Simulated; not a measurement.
# Timings for Ga2BOF: HF and r²SCAN

Ga2BOF has 5 atoms, and is taken here as neutral and with spin multiplicity 1. A run at the r²SCAN-D4/def2-SVP level (106 basis functions) finished in 8.4 s, on 1 thread of an AMD EPYC (Zen 3). Every run below took under a minute.

Neighbour distances: Ga–F 1.84 Å, Ga–O 2.30 Å, Ga–B 2.25 Å, B–O 1.22 Å. Single points, computed with an electronic-structure code. Each one ran with 1 thread of an AMD EPYC (Zen 3).
- r²SCAN-D4 (def2-SVP, 106 functions; no search from other starts): 8.4 s; energy −4048.93340 hartree, HOMO–LUMO gap 2.85 eV
- HF (STO-3G, 51 functions): 40 s; energy −3997.89826 hartree

No cost ratio is given, since the runs differ in settings. A busy host probably lengthened the run of HF/STO-3G.

The r²SCAN-D4/def2-SVP run was launched with `dft run input.yaml --threads 1 --pin off --max-ram 2610MiB --events-out events.jsonl --progress --plain --runs-dir runs`.

Each time is the wall time of a single run on a host shared with other jobs, which makes it rough. The program was a development build of December 2026, and later builds may differ in speed. Unless noted, its times include a search for a lower state from other starts. Results belong to these settings; their convergence is not shown here.
